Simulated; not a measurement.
# The cost of calculations on K8Ta5Nb3O24

The system is a periodic cell of composition K8Ta5Nb3O24. A run at the HSE06 level (40 atoms, 1×1×1 k mesh) finished in 57 s, on 7 threads of an Arm Neoverse V2.

Cell: 40 atoms, edges of 7.976 Å, angles of 90°, 12.69 Å³ per atom. Single points with forces, populations and analysis of states, computed with an electronic-structure code. Settings: a 1×1×1 k mesh; no spin polarisation. Each run used 7 threads of an Arm Neoverse V2.

| Method | Basis | Gap (eV) | Largest force (eV/Å) | Wall time |
| --- | --- | --- | --- | --- |
| r²SCAN | PAW, 500 eV | 1.98 | 2.136 | 9.4 s |
| HSE06 | PAW, 420 eV | 2.94 | 2.209 | 57 s |

No cost ratio is given, since the runs differ in settings. The forces show that the atoms are well away from equilibrium.

The HSE06 run was launched with `dft run in.yaml --threads 7 --pin off --max-ram 13300MiB --runs-dir r --events-out ev --progress --plain`.

Each time is the wall time of a single run on a shared host, where other jobs can slow it. The times of the program are those of a development build of December 2026. Gaps are read on the k mesh, which can miss the band edges. The 1×1×1 mesh is coarse, and a denser one would cost more. The results hold for the settings shown, and need not be converged.
